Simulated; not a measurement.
# Si9PH16: results and run times by method

Si9PH16 has 26 atoms, and is taken here with a charge of +1 and with spin multiplicity 3, which need not be its ground state. A run at the PBE0-D4/def2-SVP level (260 basis functions) needed 88 s, on 4 threads of an Arm Neoverse V1.

Neighbour distances: Si–P 2.30 Å, Si–Si 2.35 to 2.36 Å, P–H 1.42 Å, Si–H 1.49 to 1.50 Å. Single points, run with an electronic-structure code. Settings: def2-SVP (260 functions); unrestricted; no search from other starts. Each run used 4 threads of an Arm Neoverse V1.

| Method | Energy (hartree) | Wall time | Notes |
| --- | --- | --- | --- |
| PBE-D4 | −2953.68655 | 81 s | started from an earlier run |
| PBE0-D4 | −2953.96968 | 88 s |  |

No ratio is drawn from the two times, since the runs differ in settings.

The PBE0-D4 run was launched with `dft run in.yaml --threads 4 --pin off --events-out ev --progress --plain --max-ram 6963MiB`.

Each time is the wall time of a single run on a host shared with other jobs, which makes it rough. The program was a development build of December 2026, and later builds may differ in speed. Results belong to these settings; their convergence is not shown here.
